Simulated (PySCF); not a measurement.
# Timings for C2H7BO3: PBE, CCSD(T) and more

C2H7BO3 has 13 atoms, and is taken here as neutral and with spin multiplicity 1. A run at the CCSD(T)/def2-SVP level (119 basis functions) took 92 s in PySCF, on 2 threads of an Intel Xeon Platinum 8488C (Sapphire Rapids).

Neighbour distances: B–O 1.37 Å, C–C 1.40 Å, O–H 0.96 Å, C–H 1.08 Å. No bond of normal length joins BH2O3, C2H4 and H, which come within 1.32 Å. The geometry comes from a search for a transition state. Single points, computed with PySCF 2.14.0. Settings: density fitting. Each run used 2 threads of an Intel Xeon Platinum 8488C (Sapphire Rapids).

| Method | Basis | Energy (hartree) | Correlation energy (hartree) | HOMO–LUMO gap (eV) | Dipole (D) | Wall time | Notes |
| --- | --- | --- | --- | --- | --- | --- | --- |
| PBE-D4 | def2-TZVPP (284 functions) | −330.76326 | – | 3.78 | 3.78 | 23 s |  |
| SVWN5 | def2-TZVPP (284 functions) | −328.52220 | – | 3.75 | 3.83 | 17 s |  |
| r²SCAN-D4 | def2-TZVPP (284 functions) | −330.96855 | – | 4.22 | 3.97 | 42 s |  |
| B3LYP-D4 | def2-TZVPP (284 functions) | −331.16383 | – | 5.62 | 4.15 | 17 s |  |
| PBE0-D4 | def2-TZVPP (284 functions) | −330.76937 | – | 6.10 | 4.16 | 17 s |  |
| ωB97M-V | def2-TZVPP (284 functions) | −331.01518 | – | 10.54 | 4.30 | 1.7 min |  |
| B2PLYP | def2-TZVPP (284 functions) | −330.89516 | – | – | – | 18 s | 6 frozen orbitals |
| MP2 | def2-TZVPP (284 functions) | −330.43612 | −1.18077 | – | – | 4.5 s | 6 frozen orbitals |
| CCSD(T) | def2-SVP (119 functions) | −329.86740 | −1.00888 | – | – | 92 s | 6 frozen orbitals |

On like hardware and at like settings, ωB97M-V/def2-TZVPP took about 4.6 times as long as PBE-D4/def2-TZVPP, B2PLYP/def2-TZVPP about 0.79 times and MP2/def2-TZVPP about 0.20 times. A ratio under one can come from fewer iterations or a quieter host. No ratio to PBE-D4/def2-TZVPP is drawn for CCSD(T)/def2-SVP, since the runs differ in settings.

The CCSD(T)/def2-SVP run was launched with `python input.py`.

Times are wall-clock times, each measured once on a shared host, where other jobs can slow it. The results hold for the settings shown, and need not be converged.
